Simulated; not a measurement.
# What r²SCAN and CCSD(T) cost for C2H9BGeS

C2H9BGeS (SMILES CSB[CH2][GeH3]) has 14 atoms, and is taken here as neutral and with spin multiplicity 1. A run at the CCSD(T)/def2-SVP level (137 basis functions) took 20 s, on 4 threads of an Arm Neoverse V1. Every run below took under a minute.

Neighbour distances include: Ge–C 1.97 Å, C–S 1.83 Å, B–S 1.78 Å, B–C 1.55 Å. Single points, computed with an electronic-structure code. Hardware for each run: 4 threads of an Arm Neoverse V1.

| Method | Basis | Energy (hartree) | Correlation energy (hartree) | Wall time | Notes |
| --- | --- | --- | --- | --- | --- |
| MP2 | def2-TZVPP (309 functions) | −2579.53036 | −0.89792 | 6.9 s | 17 frozen orbitals |
| CCSD(T) | def2-SVP (137 functions) | −2578.94677 | −0.83041 | 20 s | 17 frozen orbitals |

No cost ratio is given, since the runs differ in settings.

Another geometry was used too. Neighbour distances include: Ge–C 1.98 Å, C–S 1.83 Å, B–S 1.77 Å, B–C 1.56 Å. Single point, computed with an electronic-structure code. Settings: def2-SVP (137 functions); no search from other starts. r²SCAN-D4 took 1.9 s on 4 threads of an Arm Neoverse V1. Result: energy −2581.12809 hartree.

The CCSD(T)/def2-SVP run was launched with `dft run input.yaml --threads 4 --pin off --max-ram 7830MiB --events-out events.jsonl --progress --plain --runs-dir runs`.

Times are wall-clock times, each measured once on a shared host, where other jobs can slow it. The times of the program are those of a development build of December 2026. Unless noted, its times include a search for a lower state from other starts. Results belong to these settings; their convergence is not shown here.
